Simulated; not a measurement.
What HF and r²SCAN cost for CBLiN

CBLiN (SMILES [Li][N]=C=[B]) has 4 atoms, and is taken here as neutral and with spin multiplicity 2. A run at the r²SCAN-D4/def2-SVP level (51 basis functions) needed 1.6 s, on 2 threads of an Arm Neoverse V1. Every run below took under ten seconds.

Neighbour distances: C–N 1.22 Å, B–C 1.41 Å, Li–N 1.69 Å. Single points, computed with an electronic-structure code. Settings: unrestricted. Each run used 2 threads of an Arm Neoverse V1.

Method     Basis                    Energy (hartree)  Wall time  Notes
r²SCAN-D4  def2-SVP (51 functions)  −124.91762        1.6 s      no search from other starts
HF         STO-3G (20 functions)    −122.68252        0.58 s

No ratio is drawn from the two times, since the runs differ in settings. ⟨S²⟩ of the unrestricted determinant reaches 2.30, against 0.75 for a pure spin state.

The r²SCAN-D4/def2-SVP run was launched with:
    dft run input.yaml --threads 2 --pin off --max-ram 4350MiB --events-out events.jsonl --progress --plain --runs-dir runs

Times are wall-clock times, each measured once on a shared host, where other jobs can slow it. The program was a development build of December 2026, and later builds may differ in speed. Unless noted, its times include a search for a lower state from other starts. The results hold for the settings shown, and need not be converged.
